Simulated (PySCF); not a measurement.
# The cost of calculations on C6H9F3S

C6H9F3S (SMILES FC(F)(F)C1CCCCS1) has 19 atoms, and is taken here as neutral and with spin multiplicity 1. An NMR calculation at the ωB97X-D/pcSseg-1 level (222 basis functions) took 1.9 min in PySCF, on 1 thread of an Intel Xeon at 2.7 GHz.

Neighbour distances: C–S 1.81 to 1.83 Å, C–F 1.33 to 1.34 Å, C–C 1.52 Å, C–H 1.10 to 1.11 Å. NMR calculations, computed with PySCF 2.14.0 (with in-house routines). Settings: pcSseg-1 (222 functions); density fitting. Hardware for each run: 1 thread of an Intel Xeon at 2.7 GHz.
- B97-D: 75 s; mean C shielding 126.9 ppm, mean H shielding 29.40 ppm, HOMO–LUMO gap 5.29 eV
- ωB97X-D (continuum solvent, chloroform; also field gradients and fields on a grid): 1.9 min; mean C shielding 135.4 ppm, mean H shielding 29.42 ppm, HOMO–LUMO gap 11.23 eV

No cost ratio is given, since the runs differ in settings.

Each time is the wall time of a single run on a shared host, where other jobs can slow it. The results hold for the settings shown, and need not be converged.
